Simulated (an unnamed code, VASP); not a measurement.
# Timings for MgAu: PBE and more

The system is a crystal of composition MgAu.

Starting cell: 2 atoms, space group Pm-3m, edges of 3.259 Å, angles of 90°, 17.31 Å³ per atom. Relaxations of cell and atoms, run with the unnamed code. Settings: no spin polarisation.

| Method | Basis | k mesh | Relaxed volume (Å³/atom) | Gap (eV) | Wall time | Hardware | Notes |
| --- | --- | --- | --- | --- | --- | --- | --- |
| PBE | PAW, 420 eV | 8×8×8 | 18.13 | none | 4.4 s | 2 threads, Arm Neoverse V1 |  |
| revPBE | PAW, 420 eV | 8×8×8 | 18.60 | none | 4.5 s | 2 threads, Arm Neoverse V1 |  |
| r²SCAN | PAW, 500 eV | 8×8×8 | 17.57 | none | 7.2 s | 2 threads, Arm Neoverse V1 |  |
| r²SCAN | PAW, 500 eV | 18×18×18 | 17.50 | none | 34 s | 1 thread, virtual AMD Turin (Zen 5) | also fields on a grid |

No ratio to PBE is drawn for r²SCAN (8×8×8 mesh) or r²SCAN (18×18×18 mesh), since the runs differ in hardware or settings.

Another cell: 2 atoms, space group Pm-3m, edges of 3.504 Å, angles of 90°, 21.51 Å³ per atom. Single point, computed with VASP 6.6.1. Settings: plane waves to 520 eV with PAW (Au, Mg); a 3×3×3 k mesh; no spin polarisation; HSE06 with 1 MPI rank on an Intel Xeon 6975P-C (Granite Rapids). Result: no gap, pressure −11.4 GPa.

HSE06 includes a first step with PBE.

Each step of the HSE06 run was launched with `mpirun -np 1 vasp_std > vasp.out`.

Each time is the wall time of a single run on a shared host, where other jobs can slow it. The times of the unnamed code are those of a development build of December 2026. The 3×3×3 mesh is coarse. Results belong to these settings; their convergence is not shown here.
